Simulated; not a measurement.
# What PBE and r²SCAN cost for V2Cr2Fe

The system is a crystal of composition V2Cr2Fe. A run at the r²SCAN level (5 atoms, 14×14×14 k mesh) took 19 min, on 2 threads of an Arm Neoverse N1.

Cell: 5 atoms, space group Fmm2, edges of 2.514, 2.514 and 10.342 Å, angles of 94.7°, 94.7° and 109°, 12.24 Å³ per atom. Single points with forces, stress, Bader charges, populations and fields on a grid, computed with an electronic-structure code. Settings: plane waves to 500 eV with PAW; a 14×14×14 k mesh; spin-polarised. Hardware for each run: 2 threads of an Arm Neoverse N1.
- PBE: 9.8 min; no gap, pressure −2.1 GPa, largest force 0.083 eV/Å, net moment 1.53 μB
- r²SCAN: 19 min; no gap, pressure −4.2 GPa, largest force 0.257 eV/Å, net moment 1.53 μB

No cost ratio is given, since the runs differ in settings.

The r²SCAN run was launched with `dft run input.yaml --threads 2 --pin off --max-ram 4096MiB --backend cpu --events-out ev --progress --plain --runs-dir out`.

Times are wall-clock times, each measured once on a shared host, where other jobs can slow it. The program was a development build of December 2026, and later builds may differ in speed. With spin, its times can include a search for a lower state. The results hold for the settings shown, and need not be converged.
